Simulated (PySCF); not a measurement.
# ZrN3H7S: results and run times by method

ZrN3H7S has 12 atoms, and is taken here as neutral and with spin multiplicity 1. A run at the CCSD(T)/def2-TZVP level (212 basis functions) finished in 12 min in PySCF, on 2 threads of an AMD EPYC 9R45 (Zen 5).

Neighbour distances: Zr–S 2.49 Å, Zr–N 2.03 Å, S–H 1.35 Å, N–H 1.01 Å. Single points, run with PySCF 2.14.0. Settings: density fitting; core potential. Hardware for each run: 2 threads of an AMD EPYC 9R45 (Zen 5).

| Method | Basis | Energy (hartree) | Correlation energy (hartree) | HOMO–LUMO gap (eV) | Dipole (D) | Wall time | Notes |
| --- | --- | --- | --- | --- | --- | --- | --- |
| PBE-D4 | def2-TZVPP (289 functions) | −613.63258 | – | 4.25 | 2.79 | 20 s |  |
| SVWN5 | def2-TZVPP (289 functions) | −611.13832 | – | 4.17 | 2.81 | 16 s |  |
| r²SCAN-D4 | def2-TZVPP (289 functions) | −613.89190 | – | 4.74 | 2.84 | 32 s |  |
| B3LYP-D4 | def2-TZVPP (289 functions) | −614.04162 | – | 5.85 | 2.77 | 14 s |  |
| PBE0-D4 | def2-TZVPP (289 functions) | −613.64369 | – | 6.34 | 2.81 | 13 s |  |
| ωB97M-V | def2-TZVPP (289 functions) | −613.80281 | – | 9.78 | 2.79 | 75 s |  |
| B2PLYP | def2-TZVPP (289 functions) | −613.64027 | – | – | – | 13 s | 8 frozen orbitals |
| MP2 | def2-TZVPP (289 functions) | −612.93885 | −1.18857 | – | – | 4.5 s | 8 frozen orbitals |
| CCSD(T) | def2-TZVP (212 functions) | −612.95142 | −1.21121 | – | – | 12 min | 8 frozen orbitals |

With matching settings and hardware, ωB97M-V/def2-TZVPP took about 3.7 times as long as PBE-D4/def2-TZVPP, B2PLYP/def2-TZVPP about 0.66 times and MP2/def2-TZVPP about 0.22 times. A ratio under one can come from fewer iterations or a quieter host. No ratio to PBE-D4/def2-TZVPP is drawn for CCSD(T)/def2-TZVP, since the runs differ in settings.

The CCSD(T)/def2-TZVP run was launched with `python input.py`.

Each time is the wall time of a single run on a shared host, where other jobs can slow it. Results belong to these settings; their convergence is not shown here.
